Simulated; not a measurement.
# The cost of calculations on C2H8BClSi

C2H8BClSi has 13 atoms, and is taken here as neutral and with spin multiplicity 1. A run at the r²SCAN-D4/def2-SVP level (118 basis functions) took 1.5 s, on 2 threads of an Intel Xeon 6975P-C (Granite Rapids). Every run below took under ten seconds.

Neighbour distances include: C–Cl 1.78 Å, B–Cl 1.99 Å, Si–C 1.88 to 1.94 Å, B–C 1.63 Å. Single points, computed with an electronic-structure code. Each one ran with 2 threads of an Intel Xeon 6975P-C (Granite Rapids).
- r²SCAN-D4 (def2-SVP, 118 functions; no search from other starts): 1.5 s; energy −855.10868 hartree, HOMO–LUMO gap 6.00 eV
- HF (STO-3G, 41 functions): 0.18 s; energy −844.03405 hartree

No ratio is drawn from the two times, since the runs differ in settings.

The r²SCAN-D4/def2-SVP run was launched with `dft run input.yaml --threads 2 --pin off --max-ram 5220MiB --events-out events.jsonl --progress --plain --runs-dir runs`.

Times are wall-clock times, each measured once on a host shared with other jobs, which makes it rough. The times of the program are those of a development build of December 2026. Unless noted, its times include a search for a lower state from other starts. The results hold for the settings shown, and need not be converged.
